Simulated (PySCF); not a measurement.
# How long does PBE0 take for C8H6O?

C8H6O (SMILES C#Cc1ccc(O)cc1) has 15 atoms, and is taken here as neutral and with spin multiplicity 1. A TDDFT calculation at the PBE0/def2-SVPD level (231 basis functions) finished in 47 s in PySCF, on 1 thread of an Arm Neoverse V1. Every run below took under a minute.

Neighbour distances: C–O 1.36 Å, C–C 1.20 to 1.42 Å, O–H 0.96 Å, C–H 1.05 to 1.08 Å. TDDFT calculations with polarisability, run with PySCF 2.14.0 (with in-house routines). Settings: def2-SVPD (231 functions); density fitting. Hardware for each run: 1 thread of an Arm Neoverse V1.

| Method | Lowest singlet excitation (eV) | HOMO–LUMO gap (eV) | Wall time | Notes |
| --- | --- | --- | --- | --- |
| HCTH407 | 4.50 | 3.90 | 49 s | 6 singlets and 2 triplets; Tamm–Dancoff |
| PBE0 | 4.86 | 5.67 | 47 s | 6 singlets and 2 triplets; also fields on a grid |

No cost ratio is given, since the runs differ in settings.

Each time is the wall time of a single run on a host shared with other jobs, which makes it rough. Results belong to these settings; their convergence is not shown here.
